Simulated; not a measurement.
Timings for CH9GaN2: r²SCAN, CCSD(T) and more

CH9GaN2 (SMILES C[NH2+][GaH2-][NH2]) has 13 atoms, and is taken here as neutral and with spin multiplicity 1. A run at the CCSD(T)/def2-SVP level (119 basis functions) finished in 47 s, on 2 threads of an AMD EPYC (Zen 3). Every run below took under a minute.

Neighbour distances include: Ga–N 1.91 to 2.20 Å, C–N 1.49 Å, Ga–H 1.59 Å, N–H 1.03 Å. Single points, run with an electronic-structure code. Each one ran with 2 threads of an AMD EPYC (Zen 3).

Method   Basis                       Energy (hartree)  Correlation energy (hartree)  HOMO–LUMO gap (eV)  Dipole (D)  Wall time  Notes
PBE0     def2-TZVPD (246 functions)  −2077.52489       –                             6.25                3.54        35 s       also forces
MP2      def2-TZVPP (267 functions)  −2076.20916       −0.87432                      –                   –           25 s       12 frozen orbitals
CCSD(T)  def2-SVP (119 functions)    −2075.70554       −0.79577                      –                   –           47 s       12 frozen orbitals

No ratio to PBE0/def2-TZVPD is drawn for MP2/def2-TZVPP or CCSD(T)/def2-SVP, since the runs differ in settings.

Another geometry was used too. Neighbour distances include: Ga–N 1.83 to 2.15 Å, C–N 1.46 Å, Ga–H 1.54 to 1.55 Å, N–H 1.01 to 1.02 Å. Single point, computed with an electronic-structure code. Settings: def2-SVP (119 functions); no search from other starts. r²SCAN-D4 took 6.9 s on 2 threads of an AMD EPYC (Zen 3). Result: energy −2077.43862 hartree.

The CCSD(T)/def2-SVP run was launched with:
    dft run input.yaml --threads 2 --pin off --max-ram 4350MiB --events-out events.jsonl --progress --plain --runs-dir runs

Each time is the wall time of a single run on a host shared with other jobs, which makes it rough. The program was a development build of December 2026, and later builds may differ in speed. Unless noted, its times include a search for a lower state from other starts. Results belong to these settings; their convergence is not shown here.
